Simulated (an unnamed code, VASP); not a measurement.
# How long does r²SCAN take for LuBi2Sb3?

The system is a crystal of composition LuBi2Sb3. A relaxation of cell and atoms at the r²SCAN+rVV10 level (6 atoms, 6×6×2 k mesh) took 1.9 h in VASP, with 1 MPI rank on an AMD EPYC (Zen 5).

Starting cell: 6 atoms, space group P-3m1, edges of 4.385, 4.385 and 10.850 Å, angles of 90°, 90° and 120°, 30.12 Å³ per atom. Relaxation of cell and atoms, computed with VASP 6.6.1. Settings: plane waves to 660 eV with PAW (Bi_d, Lu, Sb); a 6×6×2 k mesh; no spin polarisation. r²SCAN+rVV10 took 1.9 h with 1 MPI rank on an AMD EPYC (Zen 5). Result: relaxed volume 30.74 Å³/atom, no gap.

The time of r²SCAN+rVV10 includes a first relaxation with PBE, which took 13 min.

Starting cell: 6 atoms, space group P-3m1, edges of 4.421, 4.421 and 10.821 Å, angles of 90°, 90° and 120°, 30.53 Å³ per atom. Relaxation of cell and atoms, computed with the unnamed code. Settings: plane waves to 420 eV with PAW; a 6×6×2 k mesh; no spin polarisation; PBEsol. Result: relaxed volume 30.12 Å³/atom, no gap.

Each step of the r²SCAN+rVV10 run was launched with `mpirun -np 1 vasp_std > vasp.out`.

Each time is the wall time of a single run on a shared host, where other jobs can slow it. The unnamed code was a development build of December 2026. Results belong to these settings; their convergence is not shown here.
